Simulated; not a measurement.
# The cost of calculations on Ga2HO

Ga2HO has 4 atoms, and is taken here as neutral and with spin multiplicity 6, which need not be its ground state. A run at the BCCD(T)/STO-3G level (42 basis functions) finished in 2.1 min, on 1 thread of an Arm Neoverse N1.

Neighbour distances: Ga–Ga 2.47 Å, Ga–O 1.83 Å, Ga–H 1.57 Å. Single points, computed with an electronic-structure code. Hardware for each run: 1 thread of an Arm Neoverse N1.

| Method | Basis | Energy (hartree) | Correlation energy (hartree) | Wall time | Notes |
| --- | --- | --- | --- | --- | --- |
| PBE | cc-pVDZ (73 functions) | −3924.54013 | – | 34 s | unrestricted |
| r²SCAN | cc-pVDZ (73 functions) | −3925.14787 | – | 88 s | unrestricted |
| HF | cc-pVDZ (73 functions) | −3921.68821 | – | 40 s | unrestricted |
| HSE06 | cc-pVDZ (73 functions) | −3924.61064 | – | 17 s | unrestricted |
| PBE0 | cc-pVDZ (73 functions) | −3924.61379 | – | 16 s | unrestricted |
| ωB97M-V | cc-pVDZ (73 functions) | −3924.95065 | – | 97 s | unrestricted |
| B2PLYP | cc-pVDZ (73 functions) | −3924.29318 | – | 32 s | 29 frozen orbitals; unrestricted |
| MP2 | cc-pVDZ (73 functions) | −3921.89236 | −0.21137 | 89 s | 29 frozen orbitals; restricted open-shell |
| RPA@PBE | cc-pVDZ (73 functions) | −3922.05400 | −0.45142 | 57 s | 29 frozen orbitals; unrestricted |
| MRCISD+Q(13,11) | cc-pVDZ (73 functions) | −3921.92556 | – | 1.9 min | frozen core; restricted open-shell |
| BCCD(T) | STO-3G (42 functions) | −3876.44211 | −0.06540 | 2.1 min | 29 frozen orbitals; unrestricted |

No ratio to PBE/cc-pVDZ is drawn for the higher levels, because of different settings or searches for a lower state.

The BCCD(T)/STO-3G run was launched with `dft run in.yaml --threads 1 --pin off --events-out ev --progress --plain --max-ram 2393MiB`.

Each time is the wall time of a single run on a shared host, where other jobs can slow it. The program was a development build of December 2026, and later builds may differ in speed. Unless noted, its times include a search for a lower state from other starts. Results belong to these settings; their convergence is not shown here.
